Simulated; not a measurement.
# The cost of calculations on Ta6SiN8

The system is a supercell of composition Ta6SiN8. A run at the r²SCAN level (15 atoms, 4×4×4 k mesh) needed 8.8 s, on 8 threads of an Arm Neoverse V2. Every run below took under ten seconds.

Cell: 15 atoms, edges of 6.245 Å, angles of 60°, 11.48 Å³ per atom. Single points with forces, run with an electronic-structure code. Settings: a 4×4×4 k mesh; no spin polarisation. Each run used 8 threads of an Arm Neoverse V2.

| Method | Basis | Gap (eV) | Largest force (eV/Å) | Wall time |
| --- | --- | --- | --- | --- |
| LDA | PAW (an earlier set), 420 eV | none | 0.395 | 5.5 s |
| PBEsol | PAW (an earlier set), 420 eV | none | 0.227 | 5.3 s |
| r²SCAN | PAW (an earlier set), 500 eV | none | 0.564 | 8.8 s |

No ratio to LDA is drawn for r²SCAN, since the runs differ in settings.

The r²SCAN run was launched with `dft run input.yaml --threads 8 --pin off --max-ram 19783MiB --backend cpu --events-out ev --progress --plain --runs-dir out`.

Times are wall-clock times, each measured once on a host shared with other jobs, which makes it rough. The program was a development build of December 2026, and later builds may differ in speed. The results hold for the settings shown, and need not be converged.
